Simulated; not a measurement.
# CH6OSiSn at 2 levels of theory: results, times and hardware

CH6OSiSn has 10 atoms, and is taken here as neutral and with spin multiplicity 1. A run at the CCSD(T)/def2-SVP level (102 basis functions) finished in 9.0 s, on 2 threads of an Arm Neoverse V2.

Neighbour distances include: Sn–Si 2.53 Å, Si–O 1.69 Å, Si–C 1.90 Å, Sn–H 1.81 Å. Single points, computed with an electronic-structure code. Settings: core potential. Hardware for each run: 2 threads of an Arm Neoverse V2.

| Method | Basis | Energy (hartree) | Correlation energy (hartree) | Wall time | Notes |
| --- | --- | --- | --- | --- | --- |
| MP2 | def2-TZVPP (238 functions) | −619.44780 | −0.86685 | 5.7 s | 11 frozen orbitals |
| CCSD(T) | def2-SVP (102 functions) | −618.92654 | −0.60259 | 9.0 s | 11 frozen orbitals |

No ratio is drawn from the two times, since the runs differ in settings.

The CCSD(T)/def2-SVP run was launched with `dft run input.yaml --threads 2 --pin off --max-ram 4350MiB --events-out events.jsonl --progress --plain --runs-dir runs`.

Each time is the wall time of a single run on a host shared with other jobs, which makes it rough. The program was a development build of December 2026, and later builds may differ in speed. Unless noted, its times include a search for a lower state from other starts. Results belong to these settings; their convergence is not shown here.
